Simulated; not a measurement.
# Timings for BeB32N32: PBE, HSE06 and more

The system is a supercell of composition BeB32N32. A run at the HSE06 level (65 atoms, 1×1×1 shifted k mesh) finished in 51 s, on 7 threads of an Arm Neoverse V2. Every run below took under a minute.

Cell: 65 atoms, edges of 7.212 Å, angles of 90°, 5.77 Å³ per atom. Single points with forces, populations and analysis of states, computed with an electronic-structure code. Settings: a 1×1×1 shifted k mesh; no spin polarisation; symmetry off.
- LDA (plane waves to 420 eV with PAW): 4.0 s on one NVIDIA H100 GPU and 2 threads of an AMD EPYC 7R13 (Zen 3); gap 2.64 eV, largest force 0.220 eV/Å
- PBE (plane waves to 420 eV with PAW): 3.0 s on one NVIDIA H100 GPU and 2 threads of an AMD EPYC 7R13 (Zen 3); gap 2.72 eV, largest force 0.197 eV/Å
- r²SCAN (plane waves to 500 eV with PAW): 4.0 s on one NVIDIA H100 GPU and 2 threads of an AMD EPYC 7R13 (Zen 3); gap 3.16 eV, largest force 0.555 eV/Å
- HSE06 (plane waves to 420 eV with PAW): 51 s on 7 threads of an Arm Neoverse V2; gap 3.86 eV, largest force 0.628 eV/Å
- PBE0 (plane waves to 420 eV with PAW): 12 s on one NVIDIA H100 GPU and 2 threads of an AMD EPYC 7R13 (Zen 3); gap 4.63 eV, largest force 0.660 eV/Å

No ratio to PBE is drawn for r²SCAN, HSE06 or PBE0, because of different hardware or settings or a GPU on a shared host. The gap is 1.14 eV wider with HSE06 than with PBE.

The HSE06 run was launched with `dft run in.yaml --threads 7 --pin off --max-ram 13300MiB --runs-dir r --events-out ev --progress --plain`.

Each time is the wall time of a single run on a shared host, where other jobs can slow it. Other jobs may have used the GPU too. The program was a development build of December 2026, and later builds may differ in speed. Gaps lie between the cell's highest filled and lowest empty level on the k mesh. The 1×1×1 mesh is coarse, and a denser one would cost more. Results belong to these settings; their convergence is not shown here.
